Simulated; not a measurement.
# What PBEsol and r²SCAN cost for CdGe64

The system is a supercell of composition CdGe64. A run at the r²SCAN level (65 atoms, 2×2×2 shifted k mesh) took 57 s, on 8 threads of an Intel Xeon Platinum 8488C (Sapphire Rapids).

Starting cell: 65 atoms, edges of 11.351 Å, angles of 90°, 22.50 Å³ per atom. Relaxation of the atoms, computed with an electronic-structure code. Further output: field gradients. Settings: plane waves to 420 eV with PAW; a 2×2×2 shifted k mesh; no spin polarisation. PBEsol took 15 min on 8 threads of an Intel Xeon Platinum 8375C (Ice Lake). Result: gap 0.43 eV.

Cell: 65 atoms, edges of 11.351 Å, angles of 90°, 22.50 Å³ per atom. Its atoms' positions may differ from those above. Single point with forces and field gradients, run with an electronic-structure code. Settings: plane waves to 500 eV with PAW; a 2×2×2 shifted k mesh; no spin polarisation. r²SCAN took 57 s on 8 threads of an Intel Xeon Platinum 8488C (Sapphire Rapids). Result: gap 0.32 eV, largest force 0.049 eV/Å.

The r²SCAN run was launched with `dft run input.yaml --threads 8 --pin off --max-ram 24576MiB --backend cpu --events-out ev --progress --plain --runs-dir out`.

Each time is the wall time of a single run on a host shared with other jobs, which makes it rough. The program was a development build of December 2026, and later builds may differ in speed. Gaps lie between the cell's highest filled and lowest empty level on the k mesh. Results belong to these settings; their convergence is not shown here.
